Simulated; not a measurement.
# Al4Si: results and run times by method

Al4Si has 5 atoms, and is taken here as neutral and with spin multiplicity 1. A run at the CCSD(T)/def2-TZVPP level (210 basis functions) took 28 s, on 4 threads of an Arm Neoverse V1, building on an earlier run. Every run below took under a minute.

Neighbour distances: Al–Si 2.35 to 2.39 Å, Al–Al 2.56 to 2.95 Å. Single points, run with an electronic-structure code. Settings: no search from other starts; started from an earlier run. Each one ran with 4 threads of an Arm Neoverse V1.

| Method | Basis | Energy (hartree) | Correlation energy (hartree) | HOMO–LUMO gap (eV) | Dipole (D) | Wall time | Notes |
| --- | --- | --- | --- | --- | --- | --- | --- |
| BLYP-D4 | def2-TZVP (185 functions) | −1259.22452 | – | 0.84 | – | 2.1 s |  |
| PBE-D4 | def2-TZVP (185 functions) | −1258.52965 | – | 0.84 | 1.69 | 2.2 s | also forces |
| r²SCAN-D4 | def2-TZVP (185 functions) | −1259.04960 | – | 0.98 | – | 4.7 s |  |
| B3LYP-D4 | def2-TZVP (185 functions) | −1259.28127 | – | 1.83 | – | 3.1 s |  |
| PBE0-D4 | def2-TZVP (185 functions) | −1258.61784 | – | 2.08 | – | 3.5 s |  |
| CCSD(T) | def2-TZVPP (210 functions) | −1256.98291 | −0.48229 | – | – | 28 s | 25 frozen orbitals |

No ratio to PBE-D4/def2-TZVP is drawn for the higher levels, since the runs differ in settings.

The CCSD(T)/def2-TZVPP run was launched with `dft run in.yaml --threads 4 --pin off --events-out ev --progress --plain --max-ram 4787MiB`.

Each time is the wall time of a single run on a shared host, where other jobs can slow it. The program was a development build of December 2026, and later builds may differ in speed. The results hold for the settings shown, and need not be converged.
